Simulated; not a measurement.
# How long does PBE0-DH take for C3H13N3OTi?

C3H13N3OTi (SMILES C[NH][Ti]([OH])([NH]C)[NH]C) has 21 atoms, and is taken here as neutral and with spin multiplicity 3, which need not be its ground state. A run at the PBE0-DH/ANO-RCC-VTZP level (451 basis functions) took 50 s, on one NVIDIA H100 GPU and 4 threads of an AMD EPYC 7R13 (Zen 3). Every run below took under a minute.

Neighbour distances include: Ti–O 1.82 Å, Ti–N 1.89 Å, C–N 1.44 Å, O–H 0.95 Å. Single points, run with an electronic-structure code. Each run used one NVIDIA H100 GPU and 4 threads of an AMD EPYC 7R13 (Zen 3).
- B3LYP-D3(BJ) (ANO-RCC-VTZP, 451 functions; restricted open-shell): 33 s; energy −1215.88689 hartree
- ωB97 (def2-TZVP, 340 functions; unrestricted; also forces): 23 s; energy −1211.16410 hartree, dipole 5.88 D
- PBE0-DH (ANO-RCC-VTZP, 451 functions; 12 frozen orbitals; unrestricted; also forces): 50 s; energy −1215.16172 hartree

No ratio to B3LYP-D3(BJ)/ANO-RCC-VTZP is drawn for PBE0-DH/ANO-RCC-VTZP, since the runs differ in settings.

The PBE0-DH/ANO-RCC-VTZP run was launched with `dft run in.yaml --threads 4 --pin off --events-out ev --progress --plain --max-ram 66560MiB --backend cuda --devices 0, --max-vram 37GiB`.

Each time is the wall time of a single run on a host shared with other jobs, which makes it rough. Other jobs may have used the GPU too. The program was a development build of December 2026, and later builds may differ in speed. Unless noted, its times include a search for a lower state from other starts. The results hold for the settings shown, and need not be converged.
